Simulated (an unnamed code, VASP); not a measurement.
# Y2WSb4: results and run times by method

The system is a crystal of composition Y2WSb4. A relaxation of cell and atoms at the r²SCAN+rVV10 level (7 atoms, 6×6×6 k mesh) finished in 5.4 min in the unnamed code, on 4 threads of an Arm Neoverse V1.

Starting cell: 7 atoms, space group Amm2, edges of 4.896, 8.590 and 8.590 Å, angles of 29.7°, 90° and 90°, 25.60 Å³ per atom. Relaxation of cell and atoms, run with the unnamed code. Further output: fields on a grid. Settings: plane waves to 500 eV with PAW; a 6×6×6 k mesh; no spin polarisation. r²SCAN+rVV10 took 5.4 min on 4 threads of an Arm Neoverse V1. Result: relaxed volume 26.13 Å³/atom, no gap.

The cell is the same as at the start above. Single point with forces and stress, run with VASP 6.6.1. Settings: plane waves to 520 eV with PAW (Sb, W_sv, Y_sv); a 4×4×4 k mesh; no spin polarisation. PBEsol with 1 MPI rank on an AMD EPYC (Zen 5). Result: no gap, pressure 0.1 GPa, largest force 0.009 eV/Å.

The r²SCAN+rVV10 run was launched with `dft run input.yaml --threads 4 --pin off --max-ram 4608MiB --backend cpu --events-out ev --progress --plain --runs-dir out`.

Times are wall-clock times, each measured once on a shared host, where other jobs can slow it. The times of the unnamed code are those of a development build of December 2026. Results belong to these settings; their convergence is not shown here.
